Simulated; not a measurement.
# The cost of calculations on C16

The system is a sheet of composition C16. A run at the r²SCAN level (16 atoms, 24×24×1 k mesh) finished in 16 s, on 8 threads of an AMD EPYC 7R43 (Zen 3). Every run below took under a minute.

Cell: 16 atoms, edges of 2.461, 2.461 and 36.478 Å, angles of 90°, 90° and 120°. Single points with analysis of states, computed with an electronic-structure code. Settings: a 24×24×1 k mesh; no spin polarisation. Each one ran with 8 threads of an AMD EPYC 7R43 (Zen 3).
- LDA (plane waves to 420 eV with PAW): 9.4 s; no gap
- PBE (plane waves to 420 eV with PAW): 10 s; no gap
- r²SCAN (plane waves to 500 eV with PAW): 16 s; no gap

No ratio to PBE is drawn for r²SCAN, since the runs differ in settings.

The r²SCAN run was launched with `dft run input.yaml --threads 8 --pin off --max-ram 14336MiB --backend cpu --events-out ev --progress --plain --runs-dir out`.

Each time is the wall time of a single run on a host shared with other jobs, which makes it rough. The program was a development build of December 2026, and later builds may differ in speed. The results hold for the settings shown, and need not be converged.
